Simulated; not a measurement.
# What LDA and CCSD(T) cost for AlGeNH4O

AlGeNH4O (SMILES [NH2][Al]1[O][GeH2]1) has 8 atoms, and is taken here as neutral and with spin multiplicity 1. A run at the CCSD(T)/def2-TZVPP level (208 basis functions) took 2.8 min, on 2 threads of an Arm Neoverse V1. Every run below took under five minutes.

Neighbour distances include: Al–Ge 2.32 Å, Ge–O 1.88 Å, Al–O 1.70 Å, Al–N 1.75 Å. Single points, run with an electronic-structure code. Each one ran with 2 threads of an Arm Neoverse V1.

| Method | Basis | Energy (hartree) | Correlation energy (hartree) | HOMO–LUMO gap (eV) | Dipole (D) | Wall time | Notes |
| --- | --- | --- | --- | --- | --- | --- | --- |
| LDA | def2-TZVPP (208 functions) | −2446.73718 | – | 3.07 | – | 1.9 s |  |
| revPBE-D4 | def2-TZVPP (208 functions) | −2451.70149 | – | 3.19 | – | 3.1 s |  |
| B97M-V | def2-TZVPP (208 functions) | −2451.46576 | – | 3.56 | – | 14 s |  |
| r²SCAN-D4 | def2-TZVPP (208 functions) | −2451.84445 | – | 3.63 | 3.15 | 8.5 s | also forces |
| CAM-B3LYP-D4 | def2-TZVPP (208 functions) | −2452.02577 | – | 7.16 | – | 6.5 s |  |
| HSE06-D4 | def2-TZVPP (208 functions) | −2451.41292 | – | 4.24 | – | 6.0 s |  |
| PBE0-D4 | def2-TZVPP (208 functions) | −2451.42480 | – | 5.00 | – | 4.9 s |  |
| B2PLYP | def2-TZVPP (208 functions) | −2451.37012 | – | – | – | 9.0 s | 16 frozen orbitals |
| MP2 | def2-QZVPP (393 functions) | −2450.18862 | −1.08490 | – | – | 30 s | 16 frozen orbitals |
| RPA@PBE | def2-TZVPP (208 functions) | −2450.21035 | −1.22966 | – | – | 9.0 s | 16 frozen orbitals |
| CCSD(T) | def2-TZVPP (208 functions) | −2449.87587 | −0.82785 | – | – | 2.8 min | 16 frozen orbitals |

With matching settings and hardware, B2PLYP/def2-TZVPP took about 4.9 times as long as LDA/def2-TZVPP, RPA@PBE/def2-TZVPP about 4.9 times and CCSD(T)/def2-TZVPP about 89 times. No ratio to LDA/def2-TZVPP is drawn for r²SCAN-D4/def2-TZVPP or MP2/def2-QZVPP, since the runs differ in settings.

The CCSD(T)/def2-TZVPP run was launched with `dft run in.yaml --threads 2 --pin off --events-out ev --progress --plain --max-ram 4352MiB`.

Times are wall-clock times, each measured once on a host shared with other jobs, which makes it rough. The program was a development build of December 2026, and later builds may differ in speed. Unless noted, its times include a search for a lower state from other starts. Results belong to these settings; their convergence is not shown here.
